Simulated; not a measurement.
# How long does PBE0 take for C3H9N6Ru?

C3H9N6Ru has 19 atoms, and is taken here with a charge of −1 and with spin multiplicity 1. A run at the PBE0-D4/def2-TZVP level (373 basis functions) finished in 13 s, on 4 threads of an Arm Neoverse V1. Every run below took under a minute.

Neighbour distances include: Ru–N 2.07 Å, Ru–C 2.52 Å, C–N 1.32 Å, N–H 1.01 Å. Single points, run with an electronic-structure code. Settings: def2-TZVP (373 functions); no search from other starts; core potential. Hardware for each run: 4 threads of an Arm Neoverse V1.
- PBE-D4 (started from an earlier run): 7.0 s; energy −542.91213 hartree, HOMO–LUMO gap 1.62 eV
- r²SCAN-D4 (started from an earlier run): 13 s; energy −543.18515 hartree, HOMO–LUMO gap 2.19 eV
- PBE0-D4: 13 s; energy −542.86105 hartree, HOMO–LUMO gap 3.51 eV

No ratio to PBE-D4 is drawn for r²SCAN-D4 or PBE0-D4, because of different settings or a start from an earlier run. The highest filled level lies above zero in at least one run, where the extra charge is then held only by the finite basis.

The PBE0-D4 run was launched with `dft run in.yaml --threads 4 --pin off --events-out ev --progress --plain --max-ram 6963MiB`.

Each time is the wall time of a single run on a shared host, where other jobs can slow it. The times of the program are those of a development build of December 2026. Results belong to these settings; their convergence is not shown here.
